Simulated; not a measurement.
How long does r²SCAN take for CH6FNOSi?

CH6FNOSi (SMILES C=N.O[SiH2]F) has 11 atoms, and is taken here as neutral and with spin multiplicity 1. A run at the r²SCAN-D4/def2-SVP level (104 basis functions) finished in 6.3 s, on 2 threads of an AMD EPYC (Zen 3). Every run below took under ten seconds.

Neighbour distances include: Si–F 1.62 Å, Si–O 1.60 Å, C–N 1.25 Å, Si–H 1.45 Å. No bond of normal length joins CH3N and SiH3OF, which come within 1.75 Å. Single points, run with an electronic-structure code. Each run used 2 threads of an AMD EPYC (Zen 3).

Method     Basis                     Energy (hartree)  Wall time  Notes
r²SCAN-D4  def2-SVP (104 functions)  −560.62981        6.3 s      no search from other starts
HF         STO-3G (35 functions)     −552.07087        1.1 s

No cost ratio is given, since the runs differ in settings.

The r²SCAN-D4/def2-SVP run was launched with:
    dft run input.yaml --threads 2 --pin off --max-ram 4350MiB --events-out events.jsonl --progress --plain --runs-dir runs

Each time is the wall time of a single run on a shared host, where other jobs can slow it. The program was a development build of December 2026, and later builds may differ in speed. Unless noted, its times include a search for a lower state from other starts. The results hold for the settings shown, and need not be converged.
